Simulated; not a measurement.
How long does PBE0 take for WS2ClF?

WS2ClF has 5 atoms, and is taken here with a charge of −1 and with spin multiplicity 2. A run at the PBE0/def2-TZVPD level (221 basis functions) needed 14 s, on 2 threads of an Arm Neoverse V1. Every run below took under a minute.

Neighbour distances: W–Cl 2.26 Å, W–S 2.12 Å, W–F 1.85 Å. Single point, run with an electronic-structure code. Settings: def2-TZVPD (221 functions); unrestricted; no search from other starts; core potential. PBE0 took 14 s on 2 threads of an Arm Neoverse V1. Result: energy −1423.36306 hartree.

Another geometry was used too. Neighbour distances: W–Cl 2.80 Å, W–S 2.64 Å, W–F 2.30 Å. The geometry need not be a minimum. Single point, computed with an electronic-structure code. Settings: def2-SVP (100 functions); unrestricted; core potential. LC-ωPBE took 46 s on 4 threads of an Arm Neoverse V1. Result: energy −1422.68316 hartree.

⟨S²⟩ of the unrestricted determinant reaches 2.38, against 0.75 for a pure spin state.

The PBE0/def2-TZVPD run was launched with:
    dft run input.yaml --threads 2 --pin off --max-ram 5220MiB --events-out events.jsonl --progress --plain --runs-dir runs

Times are wall-clock times, each measured once on a host shared with other jobs, which makes it rough. The program was a development build of December 2026, and later builds may differ in speed. Unless noted, its times include a search for a lower state from other starts. Results belong to these settings; their convergence is not shown here.
